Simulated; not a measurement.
# C7H8 at 3 levels of theory: results, times and hardware

C7H8 (SMILES C#CCCCC#C) has 15 atoms, and is taken here as neutral and with spin multiplicity 1. A run at the CCSD(T)/def2-SVP level (138 basis functions) needed 52 s, on 2 threads of an Arm Neoverse V1. Every run below took under a minute.

Neighbour distances: C–C 1.22 to 1.54 Å, C–H 1.08 to 1.11 Å. Single points, computed with an electronic-structure code. Each run used 2 threads of an Arm Neoverse V1.
- MP2 (def2-TZVPP, 329 functions; 7 frozen orbitals): 17 s; energy −270.82026 hartree, correlation energy −1.12177 hartree
- CCSD(T) (def2-SVP, 138 functions; 7 frozen orbitals): 52 s; energy −270.42739 hartree, correlation energy −1.02518 hartree

No ratio is drawn from the two times, since the runs differ in settings.

Another geometry was used too. Neighbour distances: C–C 1.20 to 1.53 Å, C–H 1.05 to 1.09 Å. Single point, run with an electronic-structure code. Settings: def2-SVP (138 functions); no search from other starts. r²SCAN-D4 took 3.3 s on 2 threads of an Arm Neoverse V1. Result: energy −271.04258 hartree, HOMO–LUMO gap 6.89 eV.

The CCSD(T)/def2-SVP run was launched with `dft run input.yaml --threads 2 --pin off --max-ram 5220MiB --events-out events.jsonl --progress --plain --runs-dir runs`.

Each time is the wall time of a single run on a host shared with other jobs, which makes it rough. The program was a development build of December 2026, and later builds may differ in speed. Unless noted, its times include a search for a lower state from other starts. The results hold for the settings shown, and need not be converged.
